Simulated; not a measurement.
# Timings for Li9H8: PBE, CCSD(T) and more

Li9H8 has 17 atoms, and is taken here with a charge of +1 and with spin multiplicity 1. A run at the CCSD(T)/def2-TZVP level (174 basis functions) finished in 58 s, on 4 threads of an Arm Neoverse V1, building on an earlier run. Every run below took under a minute.

Neighbour distances: Li–Li 2.50 to 3.19 Å, Li–H 1.72 to 1.98 Å. Single points, computed with an electronic-structure code. Settings: no search from other starts. Each one ran with 4 threads of an Arm Neoverse V1.

| Method | Basis | Energy (hartree) | Correlation energy (hartree) | HOMO–LUMO gap (eV) | Wall time | Notes |
| --- | --- | --- | --- | --- | --- | --- |
| LDA | def2-TZVP (174 functions) | −71.12810 | – | 3.46 | 1.1 s | started from an earlier run |
| PBE-D4 | def2-TZVP (174 functions) | −72.23865 | – | 3.53 | 1.9 s | started from an earlier run |
| r²SCAN-D4 | def2-TZVP (174 functions) | −72.42212 | – | 4.27 | 3.9 s | started from an earlier run |
| HF | 6-31G (97 functions) | −71.65074 | – | 9.93 | 0.60 s |  |
| HSE06-D4 | def2-TZVP (174 functions) | −72.28068 | – | 4.56 | 2.3 s | started from an earlier run |
| LC-ωPBE | def2-TZVP (174 functions) | −72.38125 | – | 9.59 | 3.1 s | started from an earlier run |
| ωB97M-V | def2-TZVP (174 functions) | −72.37188 | – | 8.49 | 11 s | started from an earlier run |
| B2GP-PLYP | def2-SVP (121 functions) | −72.22335 | – | – | 3.3 s | no frozen orbitals |
| RPA@PBE | def2-TZVP (174 functions) | −72.70554 | −1.05256 | – | 4.4 s | no frozen orbitals; started from an earlier run |
| CCSD(T) | def2-TZVP (174 functions) | −72.25666 | −0.56787 | – | 58 s | no frozen orbitals; started from an earlier run |

No ratio to PBE-D4/def2-TZVP is drawn for the higher levels, because of different settings or a start from an earlier run.

The CCSD(T)/def2-TZVP run was launched with `dft run in.yaml --threads 4 --pin off --events-out ev --progress --plain --max-ram 3916MiB`.

Times are wall-clock times, each measured once on a shared host, where other jobs can slow it. The times of the program are those of a development build of December 2026. The results hold for the settings shown, and need not be converged.
